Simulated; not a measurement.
# ZrNH3 at 10 levels of theory: results, times and hardware

ZrNH3 has 5 atoms, and is taken here as neutral and with spin multiplicity 7, which need not be its ground state. A run at the CCSDT(Q)/def2-TZVPP level (129 basis functions) took 2.8 min, on one NVIDIA H100 GPU and 2 threads of an AMD EPYC 7R13 (Zen 3). Every run below took under five minutes.

Neighbour distances: Zr–N 2.45 Å, N–H 1.02 Å. Single points, computed with an electronic-structure code. Settings: def2-TZVPP (129 functions); unrestricted; core potential.

| Method | Energy (hartree) | Correlation energy (hartree) | Wall time | Hardware | Notes |
| --- | --- | --- | --- | --- | --- |
| PBE | −103.15356 | – | 16 s | 1 × NVIDIA H100 + 2 threads, AMD EPYC 7R13 (Zen 3) |  |
| r²SCAN | −103.21448 | – | 60 s | 1 × NVIDIA H100 + 2 threads, AMD EPYC 7R13 (Zen 3) |  |
| HF | −102.42251 | – | 29 s | 1 thread, AMD EPYC 7R13 (Zen 3) |  |
| B3LYP | −103.22862 | – | 19 s | 1 × NVIDIA H100 + 2 threads, AMD EPYC 7R13 (Zen 3) |  |
| PBE0 | −103.13875 | – | 23 s | 1 × NVIDIA H100 + 2 threads, AMD EPYC 7R13 (Zen 3) |  |
| ωB97M-V | −103.08002 | – | 33 s | 1 × NVIDIA H100 + 2 threads, AMD EPYC 7R13 (Zen 3) |  |
| B2PLYP | −102.99561 | – | 48 s | 1 × NVIDIA H100 + 2 threads, AMD EPYC 7R13 (Zen 3) | 5 frozen orbitals |
| RPA@PBE | −102.87791 | −0.49105 | 26 s | 1 × NVIDIA H100 + 2 threads, AMD EPYC 7R13 (Zen 3) | 5 frozen orbitals |
| CCSD(T) | −102.69044 | −0.26793 | 36 s | 1 × NVIDIA H100 + 2 threads, AMD EPYC 7R13 (Zen 3) | 5 frozen orbitals |
| CCSDT(Q) | −102.69190 | −0.26938 | 2.8 min | 1 × NVIDIA H100 + 2 threads, AMD EPYC 7R13 (Zen 3) | 5 frozen orbitals |

No ratio to PBE is drawn for the higher levels, because of searches for a lower state. CCSDT(Q) lies 1.46 millihartree below CCSD(T).

The CCSDT(Q) run was launched with `dft run in.yaml --threads 2 --pin off --events-out ev --progress --plain --max-ram 24576MiB --backend cuda --devices 0, --max-vram 18GiB`.

Times are wall-clock times, each measured once on a host shared with other jobs, which makes it rough. Other jobs may have used the GPU too. The times of the program are those of a development build of December 2026. Unless noted, its times include a search for a lower state from other starts. The results hold for the settings shown, and need not be converged.
